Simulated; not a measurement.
# How long does PBE0 take for C10H18CoO6?

C10H18CoO6 has 35 atoms, and is taken here with a charge of +1 and with spin multiplicity 5, which need not be its ground state. A run at the PBE0-D4/def2-TZVP level (649 basis functions) took 13 s, on one NVIDIA H100 GPU and 2 threads of an AMD EPYC 7R13 (Zen 3).

Neighbour distances include: Co–O 2.01 to 2.21 Å, C–O 1.27 Å, C–C 1.41 to 1.51 Å, O–H 0.97 Å. Single points, run with an electronic-structure code. Settings: def2-TZVP (649 functions); unrestricted; no search from other starts; density fitting. Hardware for each run: one NVIDIA H100 GPU and 2 threads of an AMD EPYC 7R13 (Zen 3).
- PBE-D4 (started from an earlier run): 9.5 s; energy −2225.07798 hartree
- revPBE-D4 (started from an earlier run): 6.5 s; energy −2226.00755 hartree
- r²SCAN-D4 (started from an earlier run): 17 s; energy −2225.82765 hartree
- CAM-B3LYP-D4 (started from an earlier run): 17 s; energy −2225.98372 hartree
- LC-ωPBE (started from an earlier run): 18 s; energy −2225.48535 hartree
- PBE0-D4: 13 s; energy −2225.08772 hartree

No ratio to PBE-D4 is drawn for the higher levels, because of different settings or a start from an earlier run.

The PBE0-D4 run was launched with `dft run in.yaml --threads 2 --pin off --events-out ev --progress --plain --max-ram 22528MiB --backend cuda --devices 0, --max-vram 18GiB`.

Times are wall-clock times, each measured once on a host shared with other jobs, which makes it rough. Other jobs may have used the GPU too. The program was a development build of December 2026, and later builds may differ in speed. The results hold for the settings shown, and need not be converged.
